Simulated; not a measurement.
# C14H9Br at 2 levels of theory: results, times and hardware

C14H9Br has 24 atoms, and is taken here with a charge of −1 and with spin multiplicity 2. A run at the PBE0-D4/def2-SVP level (273 basis functions) needed 16 s, on 4 threads of an Arm Neoverse V1, building on an earlier run.

Neighbour distances: C–Br 1.91 Å, C–C 1.39 to 1.45 Å, C–H 1.09 to 1.10 Å. Single points, run with an electronic-structure code. Settings: def2-SVP (273 functions); unrestricted; no search from other starts; started from an earlier run. Each one ran with 4 threads of an Arm Neoverse V1.
- PBE-D4: 13 s; energy −3111.38724 hartree
- PBE0-D4: 16 s; energy −3111.51989 hartree

No ratio is drawn from the two times, because of a start from an earlier run. The highest filled level lies above zero in at least one run, where the extra charge is then held only by the finite basis.

The PBE0-D4 run was launched with `dft run in.yaml --threads 4 --pin off --events-out ev --progress --plain --max-ram 6963MiB`.

Each time is the wall time of a single run on a host shared with other jobs, which makes it rough. The times of the program are those of a development build of December 2026. Results belong to these settings; their convergence is not shown here.
